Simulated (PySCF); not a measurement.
C5H9NO3: results and run times by method

C5H9NO3 (SMILES CN(C)C(=O)COC=O) has 18 atoms, and is taken here as neutral and with spin multiplicity 1. An NMR calculation at the PBE0/pcSseg-1 level (198 basis functions) took 45 s in PySCF, on 1 thread of an Intel Xeon Platinum 8488C (Sapphire Rapids).

Neighbour distances: C–O 1.20 to 1.42 Å, C–N 1.35 to 1.45 Å, C–C 1.54 Å, C–H 1.09 to 1.10 Å. NMR calculations with field gradients, run with PySCF 2.14.0 (with in-house routines). Settings: density fitting.

Method     Basis                     Mean C shielding (ppm)  Mean H shielding (ppm)  HOMO–LUMO gap (eV)  Wall time  Hardware                                               Notes
OPBE       MINI (54 functions)       152.2                   26.67                   4.81                13 s       1 thread, Intel Xeon Platinum 8488C (Sapphire Rapids)  continuum solvent, chloroform; also a triplet excitation
BHandHLYP  cc-pVDZ (171 functions)   108.8                   28.10                   10.12               24 s       1 thread, Arm Neoverse V1
PBE0       pcSseg-1 (198 functions)  92.8                    27.71                   7.57                45 s       1 thread, Intel Xeon Platinum 8488C (Sapphire Rapids)

No ratio to OPBE/MINI is drawn for BHandHLYP/cc-pVDZ or PBE0/pcSseg-1, since the runs differ in hardware or settings.

Times are wall-clock times, each measured once on a host shared with other jobs, which makes it rough. The results hold for the settings shown, and need not be converged.
